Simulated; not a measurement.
C4H14CuO2S2: results and run times by method

C4H14CuO2S2 has 23 atoms, and is taken here with a charge of +1 and with spin multiplicity 1. A run at the PBE0-D4/def2-TZVP level (389 basis functions) finished in 9.0 s, on one NVIDIA H100 GPU and 2 threads of an AMD EPYC 7R13 (Zen 3). Every run below took under ten seconds.

Neighbour distances include: Cu–S 2.50 Å, Cu–O 1.87 Å, C–S 1.82 Å, O–H 0.97 Å. Single points, computed with an electronic-structure code. Settings: def2-TZVP (389 functions); no search from other starts. Each run used one NVIDIA H100 GPU and 2 threads of an AMD EPYC 7R13 (Zen 3).

Method   Energy (hartree)  HOMO–LUMO gap (eV)  Wall time  Notes
PBE-D4   −2747.20195       0.74                8.0 s      started from an earlier run
LC-ωPBE  −2747.47258       7.06                9.0 s      started from an earlier run
PBE0-D4  −2747.25005       3.08                9.0 s

No ratio to PBE-D4 is drawn for LC-ωPBE or PBE0-D4, because of different settings or a start from an earlier run.

The PBE0-D4 run was launched with:
    dft run in.yaml --threads 2 --pin off --events-out ev --progress --plain --max-ram 32768MiB --backend cuda --devices 0, --max-vram 18GiB

Times are wall-clock times, each measured once on a shared host, where other jobs can slow it. Other jobs may have used the GPU too. The times of the program are those of a development build of December 2026. Results belong to these settings; their convergence is not shown here.
